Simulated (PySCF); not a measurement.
# C6H8F2 at 2 levels of theory: results, times and hardware

C6H8F2 (SMILES FC1CC2(F)CCC12) has 16 atoms, and is taken here as neutral and with spin multiplicity 1. An NMR calculation at the PBE0/pcSseg-1 level (176 basis functions) took 16 s in PySCF, on 1 thread of an Intel Xeon 6975P-C (Granite Rapids).

Neighbour distances: C–F 1.37 Å, C–C 1.53 to 1.54 Å, C–H 1.08 to 1.09 Å. NMR calculations, run with PySCF 2.14.0 (with in-house routines). Settings: pcSseg-1 (176 functions); density fitting. Each one ran with 1 thread of an Intel Xeon 6975P-C (Granite Rapids).
- OPBE: 27 s; mean C shielding 132.8 ppm, mean H shielding 28.90 ppm, HOMO–LUMO gap 7.02 eV
- PBE0: 16 s; mean C shielding 131.8 ppm, mean H shielding 28.97 ppm, HOMO–LUMO gap 9.40 eV

No ratio is drawn from the two times, since the runs differ in settings.

Each time is the wall time of a single run on a shared host, where other jobs can slow it. The results hold for the settings shown, and need not be converged.
